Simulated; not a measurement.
# What PBE and CCSD(T) cost for C2HFMg

C2HFMg has 5 atoms, and is taken here as neutral and with spin multiplicity 1. A run at the CCSD(T)/def2-TZVPP level (139 basis functions) took 14 s, on 2 threads of an Arm Neoverse V1. Every run below took under a minute.

Neighbour distances: Mg–C 1.96 to 1.98 Å, C–F 1.34 Å, C–C 1.37 Å, C–H 1.09 Å. Single points, computed with an electronic-structure code. Settings: def2-TZVPP (139 functions). Each one ran with 2 threads of an Arm Neoverse V1.
- PBE-D4: 2.3 s; energy −376.36671 hartree
- r²SCAN-D4: 3.3 s; energy −376.56226 hartree
- B3LYP-D4: 1.9 s; energy −376.69890 hartree
- PBE0-D4: 1.9 s; energy −376.37751 hartree, HOMO–LUMO gap 2.87 eV
- ωB97M-V: 7.5 s; energy −376.60828 hartree
- CCSD(T) (4 frozen orbitals): 14 s; energy −376.09232 hartree, correlation energy −0.80794 hartree

With matching settings and hardware, r²SCAN-D4 took about 1.4 times as long as PBE-D4, ωB97M-V about 3.3 times and CCSD(T) about 5.8 times.

The CCSD(T) run was launched with `dft run in.yaml --threads 2 --pin off --events-out ev --progress --plain --max-ram 4352MiB`.

Times are wall-clock times, each measured once on a host shared with other jobs, which makes it rough. The times of the program are those of a development build of December 2026. Unless noted, its times include a search for a lower state from other starts. The results hold for the settings shown, and need not be converged.
